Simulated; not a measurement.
# How long does PBE0 take for C4H14I2P2Pt?

C4H14I2P2Pt has 23 atoms, and is taken here with a charge of +1 and with spin multiplicity 2. A run at the PBE0-D4/def2-TZVP level (422 basis functions) needed 48 s, on 6 threads of an Intel Xeon at 2.7 GHz.

Neighbour distances include: Pt–I 2.66 Å, Pt–P 2.31 Å, C–P 1.83 Å, P–H 1.42 Å. Single points, computed with an electronic-structure code. Settings: def2-TZVP (422 functions); unrestricted; no search from other starts; core potential. Hardware for each run: 6 threads of an Intel Xeon at 2.7 GHz.
- PBE-D4 (started from an earlier run): 15 s; energy −1557.86561 hartree
- r²SCAN-D4 (started from an earlier run): 25 s; energy −1558.50829 hartree
- PBE0-D4: 48 s; energy −1557.94250 hartree

No ratio to PBE-D4 is drawn for r²SCAN-D4 or PBE0-D4, because of different settings or a start from an earlier run.

The PBE0-D4 run was launched with `dft run in.yaml --threads 6 --pin off --events-out ev --progress --plain --max-ram 7833MiB`.

Each time is the wall time of a single run on a host shared with other jobs, which makes it rough. The times of the program are those of a development build of December 2026. The results hold for the settings shown, and need not be converged.
